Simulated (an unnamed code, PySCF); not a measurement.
# What B3LYP cost for WCl6

WCl6 (SMILES [Cl][W]([Cl])([Cl])([Cl])([Cl])[Cl]) has 7 atoms, and is taken here as neutral and with spin multiplicity 3, which need not be its ground state. A run at the B3LYP-D4/def2-TZVP level (262 basis functions) finished in 13 min in PySCF, on 4 threads of an Intel Xeon at 2.5 GHz (Skylake/Cascade Lake).

Neighbour distances: W–Cl 2.31 Å. Single point, computed with PySCF 2.14.0. Settings: def2-TZVP (262 functions); unrestricted; density fitting; core potential. B3LYP-D4 took 13 min on 4 threads of an Intel Xeon at 2.5 GHz (Skylake/Cascade Lake). Result: energy −2828.68090 hartree.

Another geometry was used too. Neighbour distances: W–Cl 2.21 to 2.36 Å. The geometry need not be a minimum. Single point with forces, computed with the unnamed code. Settings: x2c-TZVPPall (349 functions); unrestricted; ωB97X-V on one NVIDIA H100 GPU and 2 threads of an AMD EPYC 7R13 (Zen 3). Result: energy −18915.09059 hartree, dipole 1.86 D.

The B3LYP-D4/def2-TZVP run was launched with `python input.py`.

Each time is the wall time of a single run on a shared host, where other jobs can slow it. The unnamed code was a development build of December 2026. The results hold for the settings shown, and need not be converged.
